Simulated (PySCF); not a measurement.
# Timings for C4H5Cl: BLYP and B3LYP

C4H5Cl (SMILES CC1C=C1Cl) has 10 atoms, and is taken here as neutral and with spin multiplicity 1. A run at the B3LYP-D3(BJ)/ma-def2-SVP level (119 basis functions) needed 3.1 s in PySCF, on 1 thread of an Arm Neoverse V1. Every run below took under ten seconds.

Neighbour distances: C–Cl 1.69 Å, C–C 1.30 to 1.52 Å, C–H 1.09 to 1.10 Å. Single points, computed with PySCF 2.14.0 (with in-house routines). Settings: ma-def2-SVP (119 functions); density fitting. Each run used 1 thread of an Arm Neoverse V1.
- BLYP-D3(BJ): 6.8 s; energy −615.22026 hartree, HOMO–LUMO gap 4.84 eV, dipole 1.07 D
- B3LYP-D3(BJ): 3.1 s; energy −615.31727 hartree, HOMO–LUMO gap 6.53 eV, dipole 1.16 D

On like hardware and at like settings, B3LYP-D3(BJ) took about 0.46 times as long as BLYP-D3(BJ). A ratio under one can come from fewer iterations or a quieter host.

Times are wall-clock times, each measured once on a shared host, where other jobs can slow it. The results hold for the settings shown, and need not be converged.
